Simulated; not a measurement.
# Timings for C3H8Se2Si: HF and r²SCAN

C3H8Se2Si (SMILES C=C[SiH2][Se][Se]C) has 14 atoms, and is taken here as neutral and with spin multiplicity 1. A run at the r²SCAN-D4/def2-SVP level (164 basis functions) needed 3.6 s, on 4 threads of an Arm Neoverse V1. Every run below took under ten seconds.

Neighbour distances include: Se–Se 2.31 Å, Si–Se 2.32 Å, C–Se 1.96 Å, Si–C 1.88 Å. Single points, run with an electronic-structure code. Each one ran with 4 threads of an Arm Neoverse V1.

| Method | Basis | Energy (hartree) | Wall time | Notes |
| --- | --- | --- | --- | --- |
| r²SCAN-D4 | def2-SVP (164 functions) | −5210.87117 | 3.6 s | no search from other starts |
| HF | STO-3G (68 functions) | −5149.61671 | 0.79 s |  |

No ratio is drawn from the two times, since the runs differ in settings.

The r²SCAN-D4/def2-SVP run was launched with `dft run input.yaml --threads 4 --pin off --max-ram 7830MiB --events-out events.jsonl --progress --plain --runs-dir runs`.

Each time is the wall time of a single run on a shared host, where other jobs can slow it. The times of the program are those of a development build of December 2026. Unless noted, its times include a search for a lower state from other starts. The results hold for the settings shown, and need not be converged.
